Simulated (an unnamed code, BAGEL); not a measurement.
# How long does B2PLYP take for C4H7NO?

C4H7NO has 13 atoms, and is taken here with a charge of +1 and with spin multiplicity 2. A run at the B2PLYP/cc-pVDZ level (119 basis functions) needed 21 s in the unnamed code, on 4 threads of an Arm Neoverse V1. Every run below took under a minute.

Neighbour distances: C–O 1.36 to 1.43 Å, C–N 1.26 to 1.46 Å, C–C 1.48 to 1.54 Å, C–H 1.09 Å. Single point with forces, run with the unnamed code. Settings: cc-pVDZ (119 functions); unrestricted; density fitting. B2PLYP (6 frozen orbitals) took 21 s on 4 threads of an Arm Neoverse V1. Result: energy −285.98741 hartree.

Neighbour distances: C–O 1.36 to 1.43 Å, C–N 1.26 to 1.46 Å, C–C 1.48 to 1.54 Å, C–H 1.09 Å. Single point, computed with BAGEL 1.2.2. Settings: 6-311++G(3df,3pd) (360 functions); unrestricted; density fitting with qzvpp-jkfit. HF took 31 s on 1 thread of an Intel Xeon at 2.3 GHz. Result: energy −284.64328 hartree.

The B2PLYP/cc-pVDZ run was launched with `dft run in.yaml --threads 4 --pin off --events-out ev --progress --plain --max-ram 10444MiB`.

Times are wall-clock times, each measured once on a host shared with other jobs, which makes it rough. The unnamed code was a development build of December 2026, and later builds may differ in speed. Unless noted, its times include a search for a lower state from other starts. The results hold for the settings shown, and need not be converged.
